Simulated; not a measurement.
# The cost of calculations on FeIr2Ga

The system is a crystal of composition FeIr2Ga. A relaxation of cell and atoms at the r²SCAN level (4 atoms, 14×14×14 k mesh) finished in 3.2 min, on 1 thread of an Intel Xeon 6975P-C (Granite Rapids). Every run below took under five minutes.

Starting cell: 4 atoms, space group Fm-3m, edges of 4.289 Å, angles of 60°, 13.95 Å³ per atom. Relaxation of cell and atoms, run with an electronic-structure code. Further output: populations. Settings: plane waves to 500 eV with PAW; a 14×14×14 k mesh; spin-polarised. r²SCAN took 3.2 min on 1 thread of an Intel Xeon 6975P-C (Granite Rapids). Result: relaxed volume 13.68 Å³/atom, no gap, net moment 4.51 μB.

Starting cell: 4 atoms, space group Fm-3m, edges of 4.266 Å, angles of 60°, 13.72 Å³ per atom. Relaxation of cell and atoms, computed with an electronic-structure code. Further output: populations. Settings: plane waves to 420 eV with PAW; a 6×6×6 k mesh; spin-polarised. PBE took 24 s on 1 thread of an Arm Neoverse V2. Result: relaxed volume 13.95 Å³/atom, no gap, net moment 4.27 μB.

The r²SCAN run was launched with `dft run input.yaml --threads 1 --pin off --max-ram 2560MiB --backend cpu --events-out ev --progress --plain --runs-dir out`.

Each time is the wall time of a single run on a host shared with other jobs, which makes it rough. The program was a development build of December 2026, and later builds may differ in speed. With spin, its times can include a search for a lower state. Some runs may not have reached the lowest state. The results hold for the settings shown, and need not be converged.
